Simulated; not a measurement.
CH5FGe2 at 2 levels of theory: results, times and hardware

CH5FGe2 has 9 atoms, and is taken here as neutral and with spin multiplicity 1. A run at the r²SCAN-D4/def2-SVP level (117 basis functions) needed 3.9 s, on 2 threads of an Arm Neoverse N1. Every run below took under ten seconds.

Neighbour distances: Ge–F 1.81 Å, Ge–C 2.02 Å, C–H 1.09 Å. No bond of normal length joins CH3Ge, GeF, H and H, which come within 1.89 Å. Single points, computed with an electronic-structure code. Hardware for each run: 2 threads of an Arm Neoverse N1.

Method     Basis                     Energy (hartree)  Wall time  Notes
r²SCAN-D4  def2-SVP (117 functions)  −4294.24822       3.9 s      no search from other starts
HF         STO-3G (51 functions)     −4241.73390       0.61 s

No ratio is drawn from the two times, since the runs differ in settings.

The r²SCAN-D4/def2-SVP run was launched with:
    dft run input.yaml --threads 2 --pin off --max-ram 4350MiB --events-out events.jsonl --progress --plain --runs-dir runs

Times are wall-clock times, each measured once on a host shared with other jobs, which makes it rough. The times of the program are those of a development build of December 2026. Unless noted, its times include a search for a lower state from other starts. Results belong to these settings; their convergence is not shown here.
